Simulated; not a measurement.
# How long does HSE06 take for Ba8Sn8O23?

The system is a supercell of composition Ba8Sn8O23. A run at the HSE06 level (39 atoms, 1×1×1 shifted k mesh) finished in 27 s, on one NVIDIA H100 GPU and 2 threads of an AMD EPYC 7R13 (Zen 3), building on an earlier run. Every run below took under a minute.

Cell: 39 atoms, edges of 8.352 Å, angles of 90°, 14.94 Å³ per atom. Single points with forces, computed with an electronic-structure code. Settings: a 1×1×1 shifted k mesh; no spin polarisation. Hardware for each run: one NVIDIA H100 GPU and 2 threads of an AMD EPYC 7R13 (Zen 3).

| Method | Basis | Gap (eV) | Largest force (eV/Å) | Wall time | Notes |
| --- | --- | --- | --- | --- | --- |
| PBE | PAW, 550 eV | 1.26 | 0.009 | 9.0 s |  |
| r²SCAN | PAW, 500 eV | 1.41 | 0.226 | 13 s |  |
| HSE06 | PAW, 420 eV | 1.80 | 0.205 | 27 s | started from an earlier run; also populations and analysis of states |

No ratio to PBE is drawn for r²SCAN or HSE06, since the runs differ in settings. At one k point in this cell, the results of HSE06 may be off.

Times are wall-clock times, each measured once on a host shared with other jobs, which makes it rough. Other jobs may have used the GPU too. The program was a development build of December 2026, and later builds may differ in speed. Gaps lie between the cell's highest filled and lowest empty level on the k mesh. The 1×1×1 mesh is coarse, and a denser one would cost more. The results hold for the settings shown, and need not be converged.
